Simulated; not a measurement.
# Timings for C4H8GeO2: r²SCAN, CCSD(T) and more

C4H8GeO2 (SMILES C[O][GeH]1[CH]=CC[O]1) has 15 atoms, and is taken here as neutral and with spin multiplicity 1. A run at the CCSD(T)/def2-SVP level (156 basis functions) took 57 s, on 4 threads of an Arm Neoverse V1. Every run below took under a minute.

Neighbour distances include: Ge–O 1.77 to 1.80 Å, Ge–C 1.93 Å, C–O 1.40 Å, C–C 1.34 to 1.50 Å. Single points, computed with an electronic-structure code. Each one ran with 4 threads of an Arm Neoverse V1.

| Method | Basis | Energy (hartree) | Correlation energy (hartree) | Wall time | Notes |
| --- | --- | --- | --- | --- | --- |
| MP2 | def2-TZVPP (346 functions) | −2382.73591 | −1.37818 | 11 s | 15 frozen orbitals |
| CCSD(T) | def2-SVP (156 functions) | −2381.94562 | −1.21502 | 57 s | 15 frozen orbitals |

No ratio is drawn from the two times, since the runs differ in settings.

Another geometry was used too. Neighbour distances include: Ge–O 1.76 to 1.78 Å, Ge–C 1.96 Å, C–O 1.41 Å, C–C 1.33 to 1.50 Å. Single point, computed with an electronic-structure code. Settings: def2-SVP (156 functions); no search from other starts. r²SCAN-D4 took 2.4 s on 4 threads of an Arm Neoverse V1. Result: energy −2384.02020 hartree.

The CCSD(T)/def2-SVP run was launched with `dft run input.yaml --threads 4 --pin off --max-ram 7830MiB --events-out events.jsonl --progress --plain --runs-dir runs`.

Each time is the wall time of a single run on a host shared with other jobs, which makes it rough. The program was a development build of December 2026, and later builds may differ in speed. Unless noted, its times include a search for a lower state from other starts. Results belong to these settings; their convergence is not shown here.
